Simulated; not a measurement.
# How long does CCSD(T) take for C4H7NOSi?

C4H7NOSi (SMILES Oc1ccn([SiH3])c1) has 14 atoms, and is taken here as neutral and with spin multiplicity 1. A run at the CCSD(T)/def2-SVP level (137 basis functions) finished in 24 s, on 2 threads of an Intel Xeon Platinum 8488C (Sapphire Rapids). Every run below took under a minute.

Neighbour distances include: Si–N 1.77 Å, C–O 1.36 Å, C–N 1.38 to 1.40 Å, C–C 1.38 to 1.43 Å. Single points, run with an electronic-structure code. Each one ran with 2 threads of an Intel Xeon Platinum 8488C (Sapphire Rapids).

| Method | Basis | Energy (hartree) | Correlation energy (hartree) | Wall time | Notes |
| --- | --- | --- | --- | --- | --- |
| MP2 | def2-TZVPP (326 functions) | −575.10550 | −1.20196 | 15 s | 11 frozen orbitals |
| CCSD(T) | def2-SVP (137 functions) | −574.53456 | −1.05931 | 24 s | 11 frozen orbitals |

No cost ratio is given, since the runs differ in settings.

Another geometry was used too. Neighbour distances include: Si–N 1.75 Å, C–O 1.36 Å, C–N 1.37 to 1.38 Å, C–C 1.36 to 1.42 Å. Single point, computed with an electronic-structure code. Settings: def2-SVP (137 functions); no search from other starts. r²SCAN-D4 took 1.9 s on 2 threads of an Intel Xeon Platinum 8488C (Sapphire Rapids). Result: energy −575.60694 hartree, HOMO–LUMO gap 4.79 eV.

The CCSD(T)/def2-SVP run was launched with `dft run input.yaml --threads 2 --pin off --max-ram 5220MiB --events-out events.jsonl --progress --plain --runs-dir runs`.

Each time is the wall time of a single run on a host shared with other jobs, which makes it rough. The program was a development build of December 2026, and later builds may differ in speed. Unless noted, its times include a search for a lower state from other starts. Results belong to these settings; their convergence is not shown here.
